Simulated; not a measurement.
# How long does r²SCAN take for Cs2CuCl4?

The system is a periodic cell of composition Cs2CuCl4. A run at the r²SCAN level (28 atoms, 3×4×3 k mesh) finished in 2.1 min, on 8 threads of an Arm Neoverse V2. Every run below took under ten minutes.

Cell: 28 atoms, space group Pnma, edges of 9.719, 7.658 and 12.358 Å, angles of 90°, 32.85 Å³ per atom. Single points with forces, stress and field gradients, computed with an electronic-structure code. Settings: a 3×4×3 k mesh; spin-polarised. Each one ran with 8 threads of an Arm Neoverse V2.

| Method | Basis | Gap (eV) | Pressure (GPa) | Largest force (eV/Å) | Net moment (μB) | Wall time | Notes |
| --- | --- | --- | --- | --- | --- | --- | --- |
| LDA+U | PAW (an earlier set), 420 eV | 0.66 | −2.0 | 0.174 | 4.00 | 83 s | U = 4 eV on Cu; also populations and fields on a grid |
| PBEsol | PAW with unfrozen cores, 300 eV | 0.38 | −0.5 | 0.064 | 4.00 | 7.7 min |  |
| r²SCAN | PAW (an earlier set), 500 eV | 0.90 | 0.3 | 0.128 | 4.00 | 2.1 min | also populations and fields on a grid |

No ratio to LDA+U is drawn for r²SCAN, since the runs differ in settings.

The r²SCAN run was launched with `dft run input.yaml --threads 8 --pin off --max-ram 20480MiB --backend cpu --events-out ev --progress --plain --runs-dir out`.

Each time is the wall time of a single run on a shared host, where other jobs can slow it. The program was a development build of December 2026, and later builds may differ in speed. With spin, its times can include a search for a lower state. Gaps are read on the k mesh, which can miss the band edges. The results hold for the settings shown, and need not be converged.
